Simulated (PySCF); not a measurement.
# What PBE and HSE06 cost for CH2Cl2Li

CH2Cl2Li has 6 atoms, and is taken here with a charge of +1 and with spin multiplicity 1. A run at the HSE06/def2-TZVP level (131 basis functions) finished in 8.7 s in PySCF, on 1 thread of an Arm Neoverse N1. Every run below took under a minute.

Neighbour distances: C–Cl 1.79 Å, Li–Cl 2.40 to 2.41 Å, C–H 1.10 Å. Single points, computed with PySCF 2.14.0 (with in-house routines). Settings: def2-TZVP (131 functions); density fitting. Hardware for each run: 1 thread of an Arm Neoverse N1.

| Method | Energy (hartree) | HOMO–LUMO gap (eV) | Wall time |
| --- | --- | --- | --- |
| OPBE | −967.01169 | 6.16 | 7.2 s |
| PBE-D3(BJ) | −966.62516 | 6.04 | 7.4 s |
| M06-L | −967.06305 | 6.56 | 12 s |
| CAM-B3LYP-D3(BJ) | −967.06503 | 10.73 | 4.7 s |
| HSE06 | −966.74388 | 7.81 | 8.7 s |
| PBE0-D3(BJ) | −966.70709 | 8.61 | 3.5 s |

On like hardware and at like settings, PBE0-D3(BJ) took about 0.48 times as long as PBE-D3(BJ). A ratio under one can come from fewer iterations or a quieter host. No ratio to PBE-D3(BJ) is drawn for M06-L, since the runs differ in settings.

Each time is the wall time of a single run on a host shared with other jobs, which makes it rough. Results belong to these settings; their convergence is not shown here.
